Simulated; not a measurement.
# W3Se6 at 2 levels of theory: results, times and hardware

W3Se6 has 9 atoms, and is taken here with a charge of +1 and with spin multiplicity 2. A run at the r²SCAN-D4/def2-SVP level (288 basis functions) finished in 41 s, on 4 threads of an Intel Xeon Platinum 8488C (Sapphire Rapids), building on an earlier run.

Neighbour distances: W–W 2.65 to 2.93 Å, W–Se 2.25 to 2.48 Å. Single points, run with an electronic-structure code. Settings: def2-SVP (288 functions); unrestricted; no search from other starts; core potential; started from an earlier run. Each run used 4 threads of an Intel Xeon Platinum 8488C (Sapphire Rapids).

| Method | Energy (hartree) | Wall time |
| --- | --- | --- |
| PBE-D4 | −14607.00916 | 8.5 s |
| r²SCAN-D4 | −14609.06667 | 41 s |

No ratio is drawn from the two times, because of a start from an earlier run.

The r²SCAN-D4 run was launched with `dft run in.yaml --threads 4 --pin off --events-out ev --progress --plain --max-ram 6963MiB`.

Each time is the wall time of a single run on a shared host, where other jobs can slow it. The times of the program are those of a development build of December 2026. The results hold for the settings shown, and need not be converged.
